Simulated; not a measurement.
# Timings for CH3B2: HF and r²SCAN

CH3B2 (SMILES B=[C+]B) has 6 atoms, and is taken here with a charge of +1 and with spin multiplicity 1. A run at the r²SCAN-D4/def2-SVP level (57 basis functions) took 1.9 s, on 1 thread of an Intel Xeon at 2.5 GHz (Skylake/Cascade Lake). Every run below took under ten seconds.

Neighbour distances: B–C 1.39 to 1.40 Å, B–H 1.15 to 1.18 Å. Single points, run with an electronic-structure code. Each run used 1 thread of an Intel Xeon at 2.5 GHz (Skylake/Cascade Lake).

| Method | Basis | Energy (hartree) | HOMO–LUMO gap (eV) | Wall time | Notes |
| --- | --- | --- | --- | --- | --- |
| r²SCAN-D4 | def2-SVP (57 functions) | −88.99440 | 1.45 | 1.9 s | no search from other starts |
| HF | STO-3G (18 functions) | −87.46986 | – | 0.23 s |  |

No cost ratio is given, since the runs differ in settings.

The r²SCAN-D4/def2-SVP run was launched with `dft run input.yaml --threads 1 --pin off --max-ram 2610MiB --events-out events.jsonl --progress --plain --runs-dir runs`.

Times are wall-clock times, each measured once on a shared host, where other jobs can slow it. The times of the program are those of a development build of December 2026. Unless noted, its times include a search for a lower state from other starts. The results hold for the settings shown, and need not be converged.
